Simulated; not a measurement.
# How long does r²SCAN take for HoRh2?

The system is a crystal of composition HoRh2. A run at the r²SCAN level (6 atoms, 4×4×4 k mesh) finished in 12 s, on 2 threads of an Arm Neoverse V1. Every run below took under a minute.

Cell: 6 atoms, space group Fd-3m, edges of 5.250 Å, angles of 60°, 17.06 Å³ per atom. Single points with forces and stress, run with an electronic-structure code. Settings: a 4×4×4 k mesh; no spin polarisation.

| Method | Basis | Gap (eV) | Pressure (GPa) | Wall time | Hardware |
| --- | --- | --- | --- | --- | --- |
| PBE | PAW (another set), 690 eV | none | 6.4 | 3.2 s | 1 thread, Intel Xeon 6975P-C (Granite Rapids) |
| r²SCAN | PAW, 500 eV | none | 3.6 | 12 s | 2 threads, Arm Neoverse V1 |

No ratio is drawn from the two times, since the runs differ in hardware and settings.

The r²SCAN run was launched with `dft run input.yaml --threads 2 --pin off --max-ram 5120MiB --backend cpu --events-out ev --progress --plain --runs-dir out`.

Times are wall-clock times, each measured once on a shared host, where other jobs can slow it. The program was a development build of December 2026, and later builds may differ in speed. The results hold for the settings shown, and need not be converged.
